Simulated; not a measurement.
# How long does r²SCAN take for CaCd2?

The system is a crystal of composition CaCd2. A relaxation of cell and atoms at the r²SCAN level (6 atoms, 8×8×8 k mesh) took 1.7 min, on 1 thread of a virtual AMD Turin (Zen 5).

Starting cell: 6 atoms, space group Fd-3m, edges of 6.067 Å, angles of 60°, 26.32 Å³ per atom. Relaxations of cell and atoms, run with an electronic-structure code. Settings: an 8×8×8 k mesh; no spin polarisation.
- PBE (plane waves to 420 eV with PAW): 66 s on 1 thread of an Arm Neoverse V1; relaxed volume 25.80 Å³/atom, no gap
- r²SCAN (plane waves to 500 eV with PAW; also fields on a grid): 1.7 min on 1 thread of a virtual AMD Turin (Zen 5); relaxed volume 24.98 Å³/atom, no gap

No cost ratio is given, since the runs differ in hardware and settings.

The r²SCAN run was launched with `dft run input.yaml --threads 1 --pin off --max-ram 3072MiB --backend cpu --events-out ev --progress --plain --runs-dir out`.

Each time is the wall time of a single run on a host shared with other jobs, which makes it rough. The times of the program are those of a development build of December 2026. Results belong to these settings; their convergence is not shown here.
